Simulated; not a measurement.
# SiHSO: results and run times by method

SiHSO has 4 atoms, and is taken here as neutral and with spin multiplicity 2. A run at the CCSD(T)/def2-TZVPP level (129 basis functions) finished in 34 s, on 2 threads of an Arm Neoverse V1. Every run below took under a minute.

Neighbour distances: Si–S 2.31 Å, S–O 1.64 Å, Si–O 1.77 Å, S–H 1.35 Å. Single points, run with an electronic-structure code. Settings: def2-TZVPP (129 functions); unrestricted. Each run used 2 threads of an Arm Neoverse V1.

| Method | Energy (hartree) | Correlation energy (hartree) | Wall time | Notes |
| --- | --- | --- | --- | --- |
| PBE-D4 | −763.11225 | – | 3.0 s |  |
| r²SCAN-D4 | −763.40707 | – | 6.5 s |  |
| B3LYP-D4 | −763.53726 | – | 3.6 s |  |
| PBE0-D4 | −763.15983 | – | 3.9 s |  |
| ωB97M-V | −763.43687 | – | 12 s |  |
| CCSD(T) | −762.44543 | −0.54936 | 34 s | 11 frozen orbitals |

No ratio to PBE-D4 is drawn for the higher levels, because of different settings or searches for a lower state.

The CCSD(T) run was launched with `dft run in.yaml --threads 2 --pin off --events-out ev --progress --plain --max-ram 4352MiB`.

Each time is the wall time of a single run on a host shared with other jobs, which makes it rough. The program was a development build of December 2026, and later builds may differ in speed. Unless noted, its times include a search for a lower state from other starts. The results hold for the settings shown, and need not be converged.
